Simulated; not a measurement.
# What HF and r²SCAN cost for C3H2P

C3H2P (SMILES [P-]=c1cc1) has 6 atoms, and is taken here with a charge of −1 and with spin multiplicity 1. A run at the r²SCAN-D4/def2-SVPD level (100 basis functions) needed 3.3 s, on 1 thread of an Intel Xeon at 2.5 GHz (Skylake/Cascade Lake).

Neighbour distances: C–P 1.63 Å, C–C 1.32 to 1.47 Å, C–H 1.07 Å. Single points, computed with an electronic-structure code. Hardware for each run: 1 thread of an Intel Xeon at 2.5 GHz (Skylake/Cascade Lake).
- r²SCAN-D4 (def2-SVPD, 100 functions; no search from other starts): 3.3 s; energy −456.45052 hartree
- HF (STO-3G, 26 functions): 0.39 s; energy −449.85784 hartree

No cost ratio is given, since the runs differ in settings.

The r²SCAN-D4/def2-SVPD run was launched with `dft run input.yaml --threads 1 --pin off --max-ram 2610MiB --events-out events.jsonl --progress --plain --runs-dir runs`.

Each time is the wall time of a single run on a shared host, where other jobs can slow it. The times of the program are those of a development build of December 2026. Unless noted, its times include a search for a lower state from other starts. The results hold for the settings shown, and need not be converged.
